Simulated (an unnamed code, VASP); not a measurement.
# How long does r²SCANh take for MgS?

The system is a periodic cell of composition MgS. A run at the r²SCANh level (32 atoms, 1×1×1 k mesh) took 5.4 min in VASP, on one NVIDIA H100 GPU and 1 MPI rank on an AMD EPYC 7R13 (Zen 3).

Cell: 32 atoms, space group F-43m, edges of 9.807 Å, angles of 109.5°, 22.69 Å³ per atom. Single point, computed with VASP 6.6.1. Settings: plane waves to 520 eV with PAW (Mg, S); a 1×1×1 k mesh; no spin polarisation. r²SCANh (PRECFOCK = Fast) took 5.4 min on one NVIDIA H100 GPU and 1 MPI rank on an AMD EPYC 7R13 (Zen 3). Result: gap 4.75 eV, pressure −0.3 GPa.

The time of r²SCANh includes a first step with PBE, which took 39 s.

Another cell: 32 atoms, space group F-43m, edges of 9.868 Å, angles of 109.5°, 23.12 Å³ per atom. Single point with forces, stress and fields on a grid, computed with the unnamed code. Settings: plane waves to 420 eV with PAW; a 2×2×2 shifted k mesh; no spin polarisation; PBE. Result: gap 4.42 eV, pressure 0.0 GPa.

Each step of the r²SCANh run was launched with `mpirun -np 1 vasp_gam > vasp.out`.

Each time is the wall time of a single run on a host shared with other jobs, which makes it rough. Other jobs may have used the GPU too. The unnamed code was a development build of December 2026. Gaps are read on the k mesh, which can miss the band edges. The 1×1×1 mesh is coarse, and a denser one would cost more. Results belong to these settings; their convergence is not shown here.
